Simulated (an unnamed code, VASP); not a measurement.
# Ba5Sr3Ti8O24: PBEsol and HSE06

The system is an interface cell of composition Ba5Sr3Ti8O24. A run at the HSE06 level (40 atoms, 4×4×1 k mesh) took 24 s in the unnamed code, on one NVIDIA GB200 GPU and 8 threads of an Arm Neoverse V2.

Cell: 40 atoms, edges of 3.891, 3.891 and 32.376 Å, angles of 90°. Single point with forces, populations and analysis of states, computed with the unnamed code. Settings: plane waves to 420 eV with PAW; a 4×4×1 k mesh; no spin polarisation. HSE06 took 24 s on one NVIDIA GB200 GPU and 8 threads of an Arm Neoverse V2. Result: gap 3.19 eV, largest force 0.281 eV/Å.

The cell is the same as above. Single point with forces, stress and fields on a grid, computed with VASP 6.6.1. Settings: plane waves to 520 eV with PAW (Ba_sv, O, Sr_sv, Ti_sv); a 5×5×1 k mesh; no spin polarisation; PBEsol. Result: gap 1.86 eV, largest force 0.067 eV/Å.

The HSE06 run was launched with `dft run in.yaml --threads 8 --pin off --max-ram 118750MiB --runs-dir r --events-out ev --progress --plain --backend cuda --devices 0, --max-vram 170GiB`.

Times are wall-clock times, each measured once on a host shared with other jobs, which makes it rough. Other jobs may have used the GPU too. The times of the unnamed code are those of a development build of December 2026. Gaps lie between the cell's highest filled and lowest empty level on the k mesh. The results hold for the settings shown, and need not be converged.
